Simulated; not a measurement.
# What r²SCAN and CCSD(T) cost for C6H4ClNO

C6H4ClNO (SMILES Cc1occ(C#N)c1Cl) has 13 atoms, and is taken here as neutral and with spin multiplicity 1. A run at the CCSD(T)/def2-SVP level (150 basis functions) took 42 s, on 4 threads of an Arm Neoverse V1.

Neighbour distances include: C–Cl 1.72 Å, C–O 1.34 to 1.37 Å, C–N 1.16 Å, C–C 1.37 to 1.48 Å. Single points, run with an electronic-structure code. Each run used 4 threads of an Arm Neoverse V1.
- MP2 (def2-TZVPP, 346 functions; 13 frozen orbitals): 13 s; energy −820.00346 hartree, correlation energy −1.54804 hartree
- CCSD(T) (def2-SVP, 150 functions; 13 frozen orbitals): 42 s; energy −819.23078 hartree, correlation energy −1.34222 hartree

No ratio is drawn from the two times, since the runs differ in settings.

Another geometry was used too. Neighbour distances include: C–Cl 1.71 Å, C–O 1.34 to 1.35 Å, C–N 1.15 Å, C–C 1.37 to 1.48 Å. Single point, run with an electronic-structure code. Settings: def2-SVP (150 functions); no search from other starts. r²SCAN-D4 took 2.1 s on 4 threads of an Arm Neoverse V1. Result: energy −820.54177 hartree.

The CCSD(T)/def2-SVP run was launched with `dft run input.yaml --threads 4 --pin off --max-ram 7830MiB --events-out events.jsonl --progress --plain --runs-dir runs`.

Each time is the wall time of a single run on a host shared with other jobs, which makes it rough. The times of the program are those of a development build of December 2026. Unless noted, its times include a search for a lower state from other starts. The results hold for the settings shown, and need not be converged.
